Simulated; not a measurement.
# Timings for C6H22Si6: PBE and PBE0

C6H22Si6 has 34 atoms, and is taken here as neutral and with spin multiplicity 3, which need not be its ground state. A run at the PBE0-D4/def2-TZVP level (540 basis functions) needed 15 s, on one NVIDIA H100 GPU and 2 threads of an AMD EPYC 7R13 (Zen 3). Every run below took under a minute.

Neighbour distances: Si–C 1.90 Å, Si–H 1.51 Å, C–H 1.11 Å. Single points, computed with an electronic-structure code. Settings: def2-TZVP (540 functions); unrestricted; no search from other starts; density fitting. Each run used one NVIDIA H100 GPU and 2 threads of an AMD EPYC 7R13 (Zen 3).

| Method | Energy (hartree) | Wall time | Notes |
| --- | --- | --- | --- |
| PBE-D4 | −1977.65104 | 13 s | started from an earlier run |
| PBE0-D4 | −1977.84764 | 15 s |  |

No cost ratio is given, since the runs differ in settings.

The PBE0-D4 run was launched with `dft run in.yaml --threads 2 --pin off --events-out ev --progress --plain --max-ram 32768MiB --backend cuda --devices 0, --max-vram 18GiB`.

Times are wall-clock times, each measured once on a shared host, where other jobs can slow it. Other jobs may have used the GPU too. The times of the program are those of a development build of December 2026. Results belong to these settings; their convergence is not shown here.
